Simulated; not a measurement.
# C10H7I at 2 levels of theory: results, times and hardware

C10H7I (SMILES Ic1cccc2ccccc12) has 18 atoms, and is taken here as neutral and with spin multiplicity 3, which need not be its ground state. A run at the RPA@HF/def2-SVP level (201 basis functions) took 2.0 min, on 4 threads of an AMD EPYC 7R13 (Zen 3). Every run below took under five minutes.

Neighbour distances: C–I 2.12 Å, C–C 1.37 to 1.43 Å, C–H 1.08 Å. Single point with forces, run with an electronic-structure code. Settings: def2-TZVP (402 functions); unrestricted; core potential. B3LYP-D4 took 62 s on 4 threads of an Intel Xeon Platinum 8488C (Sapphire Rapids). Result: energy −683.15832 hartree, dipole 1.11 D.

Another geometry was used too. Neighbour distances: C–I 2.07 Å, C–C 1.30 to 1.45 Å, C–H 0.99 to 1.16 Å. The geometry need not be a minimum. Single point, run with an electronic-structure code. Settings: def2-SVP (201 functions); unrestricted; core potential. RPA@HF (14 frozen orbitals) took 2.0 min on 4 threads of an AMD EPYC 7R13 (Zen 3). Result: energy −680.48083 hartree, correlation energy −1.48358 hartree.

⟨S²⟩ of the unrestricted determinant reaches 2.60, against 2.00 for a pure spin state.

The RPA@HF/def2-SVP run was launched with `dft run in.yaml --threads 4 --pin off --events-out ev --progress --plain --max-ram 66560MiB --backend cpu`.

Each time is the wall time of a single run on a shared host, where other jobs can slow it. The program was a development build of December 2026, and later builds may differ in speed. Unless noted, its times include a search for a lower state from other starts. The results hold for the settings shown, and need not be converged.
